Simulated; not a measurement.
# CH5BGeZn: results and run times by method

CH5BGeZn has 9 atoms, and is taken here as neutral and with spin multiplicity 3, which need not be its ground state. A run at the PBE0/def2-TZVPD level (224 basis functions) finished in 30 s, on 2 threads of an Arm Neoverse V1.

Neighbour distances include: Zn–Ge 2.47 Å, Ge–C 2.08 Å, Zn–B 2.40 Å, B–C 1.53 Å. Single point, run with an electronic-structure code. Settings: def2-TZVPD (224 functions); unrestricted. PBE0 took 30 s on 2 threads of an Arm Neoverse V1. Result: energy −3921.68084 hartree.

Another geometry was used too. Neighbour distances include: Zn–Ge 2.37 Å, Ge–C 2.05 Å, Zn–B 2.37 Å, B–C 1.54 Å. Single point, run with an electronic-structure code. Settings: def2-SVP (116 functions); unrestricted; no search from other starts. r²SCAN-D4 took 6.3 s on 2 threads of an Arm Neoverse V1. Result: energy −3921.62110 hartree.

The PBE0/def2-TZVPD run was launched with `dft run input.yaml --threads 2 --pin off --max-ram 4350MiB --events-out events.jsonl --progress --plain --runs-dir runs`.

Each time is the wall time of a single run on a shared host, where other jobs can slow it. The program was a development build of December 2026, and later builds may differ in speed. Unless noted, its times include a search for a lower state from other starts. The results hold for the settings shown, and need not be converged.
